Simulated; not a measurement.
Timings for NaLa35O54: PBE and r²SCAN

The system is a supercell of composition NaLa35O54 with a charge of −1 per cell. A run at the r²SCAN level (90 atoms, 1×1×1 k mesh) took 17 s, on one NVIDIA H100 GPU and 4 threads of an AMD EPYC 7R13 (Zen 3).

Cell: 90 atoms, edges of 11.822, 11.822 and 12.376 Å, angles of 90°, 90° and 120°, 16.64 Å³ per atom. Single points with forces, run with an electronic-structure code. Settings: a 1×1×1 k mesh; spin-polarised; total moment held. Hardware for each run: one NVIDIA H100 GPU and 4 threads of an AMD EPYC 7R13 (Zen 3).

Method  Basis                         Gap (eV)  Largest force (eV/Å)  Net moment (μB)  Wall time  Notes
PBE     PAW (an earlier set), 420 eV  none      0.018                 1.00             6.5 s      started from an earlier run
r²SCAN  PAW (an earlier set), 500 eV  none      0.077                 1.00             17 s

No ratio is drawn from the two times, since the runs differ in settings.

Times are wall-clock times, each measured once on a host shared with other jobs, which makes it rough. Other jobs may have used the GPU too. The times of the program are those of a development build of December 2026. With spin, its times can include a search for a lower state. The 1×1×1 mesh is coarse, and a denser one would cost more. The results hold for the settings shown, and need not be converged.
